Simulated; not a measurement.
# The cost of calculations on C2H9BClNSi

C2H9BClNSi (SMILES BN(CC)[SiH2]Cl) has 15 atoms, and is taken here as neutral and with spin multiplicity 1. A run at the CCSD(T)/def2-TZVPP level (334 basis functions) finished in 7.5 s, on one NVIDIA H100 GPU and 2 threads of an AMD EPYC 7R13 (Zen 3). Every run below took under a minute.

Neighbour distances include: Si–Cl 2.06 Å, Si–N 1.73 Å, C–N 1.47 Å, B–N 1.40 Å. Single points, run with an electronic-structure code. Each run used one NVIDIA H100 GPU and 2 threads of an AMD EPYC 7R13 (Zen 3).

| Method | Basis | Energy (hartree) | Correlation energy (hartree) | HOMO–LUMO gap (eV) | Dipole (D) | Wall time | Notes |
| --- | --- | --- | --- | --- | --- | --- | --- |
| PBE-D4 | def2-TZVPP (334 functions) | −910.54691 | – | 5.71 | 1.75 | 2.4 s | also forces |
| r²SCAN-D4 | def2-TZVPP (334 functions) | −910.95318 | – | 6.29 | 1.77 | 2.6 s | also forces |
| PBE0-D4 | def2-TZVPP (334 functions) | −910.64247 | – | 7.91 | – | 2.0 s |  |
| ωB97M-V | def2-TZVPP (334 functions) | −910.97899 | – | 12.03 | 1.73 | 3.6 s | also forces |
| ωB97X-V | def2-TZVPP (334 functions) | −910.95272 | – | 12.38 | – | 2.7 s |  |
| B2PLYP | def2-TZVPP (334 functions) | −910.70946 | – | – | – | 3.7 s | 14 frozen orbitals |
| MP2 | def2-QZVPP (638 functions) | −909.81282 | −1.04723 | – | – | 4.2 s | 14 frozen orbitals |
| CCSD(T) | def2-TZVPP (334 functions) | −909.82187 | −1.08611 | – | – | 7.5 s | 14 frozen orbitals |

No ratio to PBE-D4/def2-TZVPP is drawn for the higher levels, because of different settings or a GPU on a shared host.

Neighbour distances include: Si–Cl 2.06 Å, Si–N 1.73 Å, C–N 1.47 Å, B–N 1.40 Å. Single points, run with an electronic-structure code. Settings: def2-TZVPP (334 functions). Each one ran with 4 threads of an Arm Neoverse V2.

| Method | Energy (hartree) | Correlation energy (hartree) | HOMO–LUMO gap (eV) | Wall time | Notes |
| --- | --- | --- | --- | --- | --- |
| BLYP-D4 | −911.04009 | – | 5.64 | 3.8 s |  |
| RPA@PBE | −910.33264 | −1.66598 | – | 10 s | 14 frozen orbitals |

With matching settings and hardware, RPA@PBE took about 2.7 times as long as BLYP-D4.

The CCSD(T)/def2-TZVPP run was launched with `dft run in.yaml --threads 2 --pin off --events-out ev --progress --plain --max-ram 22528MiB --backend cuda --devices 0, --max-vram 18GiB`.

Each time is the wall time of a single run on a host shared with other jobs, which makes it rough. Other jobs may have used the GPU too. The times of the program are those of a development build of December 2026. Unless noted, its times include a search for a lower state from other starts. The results hold for the settings shown, and need not be converged.
